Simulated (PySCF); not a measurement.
# What KT3 and PBE0 cost for C3H16Si4

C3H16Si4 (SMILES CC(C)[SiH2][SiH2][SiH2][SiH3]) has 23 atoms, and is taken here as neutral and with spin multiplicity 1. An NMR calculation at the PBE0/pcSseg-1 level (227 basis functions) finished in 89 s in PySCF, on 1 thread of an Arm Neoverse N1. Every run below took under five minutes.

Neighbour distances include: Si–Si 2.35 Å, Si–C 1.90 Å, C–C 1.53 Å, Si–H 1.50 Å. NMR calculations, computed with PySCF 2.14.0 (with in-house routines). Settings: pcSseg-1 (227 functions); density fitting. Hardware for each run: 1 thread of an Arm Neoverse N1.

| Method | Mean C shielding (ppm) | Mean H shielding (ppm) | HOMO–LUMO gap (eV) | Wall time | Notes |
| --- | --- | --- | --- | --- | --- |
| KT3 | 161.6 | 28.84 | 5.83 | 1.7 min |  |
| PBE0 | 165.9 | 28.75 | 7.57 | 89 s | continuum solvent, water |

No ratio is drawn from the two times, since the runs differ in settings.

Times are wall-clock times, each measured once on a host shared with other jobs, which makes it rough. The results hold for the settings shown, and need not be converged.
